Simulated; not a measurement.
# C2H2I at 6 levels of theory: results, times and hardware

C2H2I has 5 atoms, and is taken here with a charge of −1 and with spin multiplicity 1. A run at the CCSD(T)/def2-TZVPPD level (167 basis functions) finished in 17 s, on 2 threads of an AMD EPYC 9R45 (Zen 5). Every run below took under a minute.

Neighbour distances: C–C 1.20 Å, C–H 1.06 to 1.09 Å. No bond of normal length joins C2H2 and I, which come within 2.75 Å. Single points, run with an electronic-structure code. Settings: def2-TZVPPD (167 functions); core potential. Hardware for each run: 2 threads of an AMD EPYC 9R45 (Zen 5).

| Method | Energy (hartree) | Correlation energy (hartree) | HOMO–LUMO gap (eV) | Wall time | Notes |
| --- | --- | --- | --- | --- | --- |
| PBE-D4 | −375.05123 | – | – | 0.60 s |  |
| r²SCAN-D4 | −375.23427 | – | – | 1.1 s |  |
| B3LYP-D4 | −375.27915 | – | – | 1.1 s |  |
| PBE0-D4 | −375.08275 | – | 4.68 | 0.90 s |  |
| ωB97M-V | −375.11877 | – | – | 2.8 s |  |
| CCSD(T) | −374.43061 | −0.82762 | – | 17 s | 6 frozen orbitals |

With matching settings and hardware, ωB97M-V took about 2.6 times as long as r²SCAN-D4, and CCSD(T) about 16 times. No ratio to r²SCAN-D4 is drawn for PBE0-D4, because of a very short run.

The CCSD(T) run was launched with `dft run in.yaml --threads 2 --pin off --events-out ev --progress --plain --max-ram 4352MiB`.

Each time is the wall time of a single run on a shared host, where other jobs can slow it. The times of the program are those of a development build of December 2026. Unless noted, its times include a search for a lower state from other starts. Results belong to these settings; their convergence is not shown here.
